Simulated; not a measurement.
What HF and r²SCAN cost for Si2PH6F2

Si2PH6F2 (SMILES F[SiH2][SiH](F)[PH3+]) has 11 atoms, and is taken here with a charge of +1 and with spin multiplicity 1. A run at the r²SCAN-D4/def2-SVP level (112 basis functions) took 2.4 s, on 2 threads of an Intel Xeon Platinum 8259CL (Cascade Lake). Every run below took under ten seconds.

Neighbour distances include: Si–P 2.41 Å, Si–Si 2.36 Å, Si–F 1.60 to 1.61 Å, P–H 1.38 Å. Single points, run with an electronic-structure code. Each one ran with 2 threads of an Intel Xeon Platinum 8259CL (Cascade Lake).

Method     Basis                     Energy (hartree)  HOMO–LUMO gap (eV)  Wall time  Notes
r²SCAN-D4  def2-SVP (112 functions)  −1122.83486       5.20                2.4 s      no search from other starts
HF         STO-3G (43 functions)     −1107.57761       –                   0.34 s

No ratio is drawn from the two times, since the runs differ in settings.

The r²SCAN-D4/def2-SVP run was launched with:
    dft run input.yaml --threads 2 --pin off --max-ram 4350MiB --events-out events.jsonl --progress --plain --runs-dir runs

Times are wall-clock times, each measured once on a shared host, where other jobs can slow it. The times of the program are those of a development build of December 2026. Unless noted, its times include a search for a lower state from other starts. The results hold for the settings shown, and need not be converged.
